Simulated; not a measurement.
# Si2OClF: results and run times by method

Si2OClF (SMILES F[Si](Cl)[O+]=[Si]) has 5 atoms, and is taken here with a charge of +1 and with spin multiplicity 2. A run at the MP2/def2-TZVPP level (188 basis functions) took 11 s, on 1 thread of an Intel Xeon 6975P-C (Granite Rapids). Every run below took under a minute.

Neighbour distances: Si–Cl 2.02 Å, Si–F 1.60 Å, Si–O 1.57 to 1.76 Å. Single points, run with an electronic-structure code. Settings: unrestricted. Hardware for each run: 1 thread of an Intel Xeon 6975P-C (Granite Rapids).

| Method | Basis | Energy (hartree) | Correlation energy (hartree) | Wall time | Notes |
| --- | --- | --- | --- | --- | --- |
| PBE0 | def2-TZVPD (212 functions) | −1213.63534 | – | 13 s | also forces |
| MP2 | def2-TZVPP (188 functions) | −1212.49304 | −0.82390 | 11 s | 17 frozen orbitals |
| CCSD(T) | def2-SVP (82 functions) | −1211.73836 | −0.67155 | 9.0 s | 17 frozen orbitals |

No ratio to PBE0/def2-TZVPD is drawn for MP2/def2-TZVPP or CCSD(T)/def2-SVP, since the runs differ in settings.

Another geometry was used too. Neighbour distances: Si–Cl 1.93 Å, Si–F 1.58 Å, Si–O 1.60 to 1.62 Å. Single point, run with an electronic-structure code. Settings: def2-SVP (82 functions); unrestricted; no search from other starts. r²SCAN-D4 took 2.4 s on 1 thread of an Intel Xeon 6975P-C (Granite Rapids). Result: energy −1213.43777 hartree.

The MP2/def2-TZVPP run was launched with `dft run input.yaml --threads 1 --pin off --max-ram 2610MiB --events-out events.jsonl --progress --plain --runs-dir runs`.

Times are wall-clock times, each measured once on a shared host, where other jobs can slow it. The program was a development build of December 2026, and later builds may differ in speed. Unless noted, its times include a search for a lower state from other starts. Results belong to these settings; their convergence is not shown here.
